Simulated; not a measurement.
# How long does PBE0 take for Ag4H5?

Ag4H5 has 9 atoms, and is taken here with a charge of −1 and with spin multiplicity 3, which need not be its ground state. A run at the PBE0-D4/def2-TZVPD level (205 basis functions) finished in 24 s, on 4 threads of an Arm Neoverse V2. Every run below took under a minute.

Neighbour distances: Ag–Ag 2.82 to 2.84 Å, Ag–H 1.66 to 1.79 Å. Single points, run with an electronic-structure code. Settings: def2-TZVPD (205 functions); unrestricted; no search from other starts; core potential. Each one ran with 4 threads of an Arm Neoverse V2.

| Method | Energy (hartree) | Wall time | Notes |
| --- | --- | --- | --- |
| PBE-D4 | −591.01628 | 16 s | started from an earlier run |
| r²SCAN-D4 | −591.16088 | 44 s | started from an earlier run |
| PBE0-D4 | −590.91215 | 24 s |  |

No ratio to PBE-D4 is drawn for r²SCAN-D4 or PBE0-D4, because of different settings or a start from an earlier run. The highest filled level lies above zero in at least one run, where the extra charge is then held only by the finite basis.

The PBE0-D4 run was launched with `dft run in.yaml --threads 4 --pin off --events-out ev --progress --plain --max-ram 3916MiB`.

Times are wall-clock times, each measured once on a host shared with other jobs, which makes it rough. The times of the program are those of a development build of December 2026. The results hold for the settings shown, and need not be converged.
